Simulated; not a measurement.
# CH2OS2: results and run times by method

CH2OS2 has 6 atoms, and is taken here as neutral and with spin multiplicity 1. A run at the CCSD(T)/def2-TZVPP level (174 basis functions) needed 13 s, on 2 threads of an Intel Xeon 6975P-C (Granite Rapids). Every run below took under a minute.

Neighbour distances include: S–S 1.96 Å, C–S 1.87 Å, C–O 1.18 Å, S–H 1.37 Å. Single points, computed with an electronic-structure code. Settings: def2-TZVPP (174 functions). Each one ran with 2 threads of an Intel Xeon 6975P-C (Granite Rapids).

| Method | Energy (hartree) | Correlation energy (hartree) | HOMO–LUMO gap (eV) | Wall time | Notes |
| --- | --- | --- | --- | --- | --- |
| PBE-D4 | −910.48777 | – | – | 0.90 s |  |
| r²SCAN-D4 | −910.83068 | – | – | 1.9 s |  |
| B3LYP-D4 | −910.98316 | – | – | 1.5 s |  |
| PBE0-D4 | −910.54099 | – | 4.18 | 1.5 s |  |
| ωB97M-V | −910.85916 | – | – | 3.6 s |  |
| CCSD(T) | −909.77603 | −0.80834 | – | 13 s | 12 frozen orbitals |

At the same numerical settings on the same kind of machine, ωB97M-V took about 1.9 times as long as r²SCAN-D4, and CCSD(T) about 6.6 times.

The CCSD(T) run was launched with `dft run in.yaml --threads 2 --pin off --events-out ev --progress --plain --max-ram 4352MiB`.

Times are wall-clock times, each measured once on a host shared with other jobs, which makes it rough. The times of the program are those of a development build of December 2026. Unless noted, its times include a search for a lower state from other starts. Results belong to these settings; their convergence is not shown here.
